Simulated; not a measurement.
Timings for W4Se8: PBE, RPA@PBE and more

W4Se8 has 12 atoms, and is taken here with a charge of +1 and with spin multiplicity 2. A run at the RPA@PBE/def2-SVP level (384 basis functions) finished in 23 s, on one NVIDIA H100 GPU and 2 threads of an AMD EPYC 7R13 (Zen 3), building on an earlier run.

Neighbour distances: W–W 2.44 to 3.01 Å, W–Se 2.27 to 3.28 Å, Se–Se 2.44 Å. Single points, run with an electronic-structure code. Settings: unrestricted; no search from other starts; core potential; started from an earlier run. Each one ran with one NVIDIA H100 GPU and 2 threads of an AMD EPYC 7R13 (Zen 3).

Method     Basis                      Energy (hartree)  Correlation energy (hartree)  Wall time  Notes
PBE-D4     def2-SVP (384 functions)   −19476.10879      –                             20 s
r²SCAN-D4  def2-TZVP (544 functions)  −19481.20850      –                             25 s       density fitting
PBE0-D4    def2-SVP (384 functions)   −19476.40850      –                             22 s
MP2        def2-SVP (384 functions)   −19465.24456      −3.34924                      23 s       72 frozen orbitals
RPA@PBE    def2-SVP (384 functions)   −19466.24284      −4.65490                      23 s       72 frozen orbitals

No ratio to PBE-D4/def2-SVP is drawn for the higher levels, because of different settings or a start from an earlier run. ⟨S²⟩ of the unrestricted determinant reaches 4.52, against 0.75 for a pure spin state.

The RPA@PBE/def2-SVP run was launched with:
    dft run in.yaml --threads 2 --pin off --events-out ev --progress --plain --max-ram 32768MiB --backend cuda --devices 0, --max-vram 18GiB

Times are wall-clock times, each measured once on a shared host, where other jobs can slow it. Other jobs may have used the GPU too. The program was a development build of December 2026, and later builds may differ in speed. Results belong to these settings; their convergence is not shown here.
